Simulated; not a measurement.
# What HF and r²SCAN cost for CH2KLiSSe

CH2KLiSSe has 7 atoms, and is taken here as neutral and with spin multiplicity 1. A run at the r²SCAN-D4/def2-SVP level (107 basis functions) needed 3.6 s, on 2 threads of an Arm Neoverse V1.

Neighbour distances include: K–Se 2.99 Å, Se–S 2.15 Å, Li–Se 2.66 Å, K–S 3.52 Å. Single points, computed with an electronic-structure code. Each run used 2 threads of an Arm Neoverse V1.

| Method | Basis | Energy (hartree) | Wall time | Notes |
| --- | --- | --- | --- | --- |
| r²SCAN-D4 | def2-SVP (107 functions) | −3445.83997 | 3.6 s | no search from other starts |
| HF | STO-3G (52 functions) | −3405.73146 | 0.34 s |  |

No ratio is drawn from the two times, since the runs differ in settings.

The r²SCAN-D4/def2-SVP run was launched with `dft run input.yaml --threads 2 --pin off --max-ram 4350MiB --events-out events.jsonl --progress --plain --runs-dir runs`.

Each time is the wall time of a single run on a host shared with other jobs, which makes it rough. The times of the program are those of a development build of December 2026. Unless noted, its times include a search for a lower state from other starts. The results hold for the settings shown, and need not be converged.
